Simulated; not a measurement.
# Timings for C2H6N2: LDA, CCSD(T) and more

C2H6N2 (SMILES C=C(N)N) has 10 atoms, and is taken here as neutral and with spin multiplicity 1. A run at the CCSD(T)/def2-TZVPP level (208 basis functions) took 31 s, on 2 threads of an Intel Xeon 6975P-C (Granite Rapids). Every run below took under a minute.

Neighbour distances: C–N 1.39 Å, C–C 1.34 Å, N–H 1.01 Å, C–H 1.08 Å. Single points, run with an electronic-structure code. Hardware for each run: 2 threads of an Intel Xeon 6975P-C (Granite Rapids).

| Method | Basis | Energy (hartree) | Correlation energy (hartree) | HOMO–LUMO gap (eV) | Dipole (D) | Wall time | Notes |
| --- | --- | --- | --- | --- | --- | --- | --- |
| LDA | def2-TZVPP (208 functions) | −187.75570 | – | 4.77 | – | 1.1 s |  |
| BLYP-D4 | def2-TZVPP (208 functions) | −189.33003 | – | 4.54 | – | 1.7 s |  |
| B97M-V | def2-TZVPP (208 functions) | −189.37323 | – | 5.17 | – | 3.8 s |  |
| r²SCAN-D4 | def2-TZVPP (208 functions) | −189.28215 | – | 5.47 | 1.12 | 2.7 s | also forces |
| CAM-B3LYP-D4 | def2-TZVPP (208 functions) | −189.30300 | – | 8.77 | – | 2.2 s |  |
| HSE06-D4 | def2-TZVPP (208 functions) | −189.16181 | – | 5.93 | – | 2.3 s |  |
| PBE0-D4 | def2-TZVPP (208 functions) | −189.17258 | – | 6.70 | – | 1.9 s |  |
| B2PLYP | def2-TZVPP (208 functions) | −189.23030 | – | – | – | 3.9 s | 4 frozen orbitals |
| MP2 | def2-QZVPP (408 functions) | −189.00262 | −0.80460 | – | – | 17 s | 4 frozen orbitals |
| RPA@PBE | def2-TZVPP (208 functions) | −189.35945 | −1.21003 | – | – | 3.5 s | 4 frozen orbitals |
| CCSD(T) | def2-TZVPP (208 functions) | −189.00218 | −0.81327 | – | – | 31 s | 4 frozen orbitals |

At the same numerical settings on the same kind of machine, B2PLYP/def2-TZVPP took about 3.7 times as long as LDA/def2-TZVPP, RPA@PBE/def2-TZVPP about 3.3 times and CCSD(T)/def2-TZVPP about 29 times. No ratio to LDA/def2-TZVPP is drawn for r²SCAN-D4/def2-TZVPP or MP2/def2-QZVPP, since the runs differ in settings.

The CCSD(T)/def2-TZVPP run was launched with `dft run in.yaml --threads 2 --pin off --events-out ev --progress --plain --max-ram 4352MiB`.

Each time is the wall time of a single run on a shared host, where other jobs can slow it. The times of the program are those of a development build of December 2026. Unless noted, its times include a search for a lower state from other starts. The results hold for the settings shown, and need not be converged.
